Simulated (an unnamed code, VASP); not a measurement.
# What PBE and r²SCAN cost for NiCl2

The system is a crystal of composition NiCl2. A run at the r²SCAN level (6 atoms, 6×6×10 k mesh) finished in 48 s in the unnamed code, on 1 thread of an Arm Neoverse V1.

Cell: 6 atoms, space group P4_2/mnm, edges of 5.722, 5.722 and 3.589 Å, angles of 90°, 19.58 Å³ per atom. Single points with forces and stress, computed with the unnamed code. Settings: a 6×6×10 k mesh; no spin polarisation. Each one ran with 1 thread of an Arm Neoverse V1.

| Method | Basis | Gap (eV) | Pressure (GPa) | Largest force (eV/Å) | Wall time |
| --- | --- | --- | --- | --- | --- |
| PBE | PAW, 420 eV | none | −3.5 | 0.286 | 15 s |
| r²SCAN | PAW, 500 eV | none | −5.2 | 0.318 | 48 s |

No cost ratio is given, since the runs differ in settings.

Starting cell: 6 atoms, space group P4_2/mnm, edges of 5.748, 5.748 and 3.779 Å, angles of 90°, 20.81 Å³ per atom. Relaxation of cell and atoms, run with VASP 6.6.1. Further output: populations. Settings: plane waves to 660 eV with PAW (Cl, Ni); a 4×4×6 k mesh; spin-polarised. Result: relaxed volume 19.01 Å³/atom, gap 1.65 eV.

The r²SCAN (unnamed code) run was launched with `dft run input.yaml --threads 1 --pin off --max-ram 2560MiB --backend cpu --events-out ev --progress --plain --runs-dir out`.

Each time is the wall time of a single run on a shared host, where other jobs can slow it. The unnamed code was a development build of December 2026, and later builds may differ in speed. Gaps are read on the k mesh, which can miss the band edges. Results belong to these settings; their convergence is not shown here.
